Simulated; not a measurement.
What PBE and PBE0 cost for NH6

NH6 has 7 atoms, and is taken here with a charge of +1 and with spin multiplicity 1. A geometry optimisation at the PBE0-D4/cc-pVDZ level (44 basis functions) took 7.3 s, on 1 thread of an Arm Neoverse V1.

Neighbour distances at the start: N–H 1.03 to 1.06 Å. No bond of normal length joins NH4, H and H, which come within 0.80 Å. Geometry optimisations, run with an electronic-structure code.

Method   Basis                    Energy (hartree)  Wall time  Hardware
PBE-D4   def2-SVP (44 functions)  −57.94652         4.5 s      2 threads, Arm Neoverse V2
PBE0-D4  cc-pVDZ (44 functions)   −58.00211         7.3 s      1 thread, Arm Neoverse V1

No cost ratio is given, since the runs differ in hardware and settings.

The PBE0-D4/cc-pVDZ run was launched with:
    dft run input.yaml --threads 1 --pin off --max-ram 2048MiB --backend cpu --events-out ev --progress --plain --runs-dir out

Times are wall-clock times, each measured once on a shared host, where other jobs can slow it. The times of the program are those of a development build of December 2026. Unless noted, its times include a search for a lower state from other starts. Results belong to these settings; their convergence is not shown here.
